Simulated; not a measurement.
# B2NH4: results and run times by method

B2NH4 has 7 atoms, and is taken here as neutral and with spin multiplicity 2. A run at the CCSD(T)/def2-TZVPP level (149 basis functions) needed 35 s, on 2 threads of an AMD EPYC 7B13 (Zen 3). Every run below took under a minute.

Neighbour distances: B–N 1.26 Å, B–B 1.65 Å, N–H 0.99 Å, B–H 1.19 to 1.37 Å. Single points, run with an electronic-structure code. Settings: def2-TZVPP (149 functions); unrestricted. Hardware for each run: 2 threads of an AMD EPYC 7B13 (Zen 3).
- PBE-D4: 1.5 s; energy −106.67233 hartree
- r²SCAN-D4: 3.0 s; energy −106.75780 hartree
- B3LYP-D4: 2.0 s; energy −106.84193 hartree
- PBE0-D4: 2.0 s; energy −106.68243 hartree
- ωB97M-V: 4.9 s; energy −106.76077 hartree
- CCSD(T) (3 frozen orbitals): 35 s; energy −106.56492 hartree, correlation energy −0.46315 hartree

No ratio to PBE-D4 is drawn for the higher levels, because of different settings or searches for a lower state.

The CCSD(T) run was launched with `dft run in.yaml --threads 2 --pin off --events-out ev --progress --plain --max-ram 4352MiB`.

Each time is the wall time of a single run on a host shared with other jobs, which makes it rough. The program was a development build of December 2026, and later builds may differ in speed. Unless noted, its times include a search for a lower state from other starts. Results belong to these settings; their convergence is not shown here.
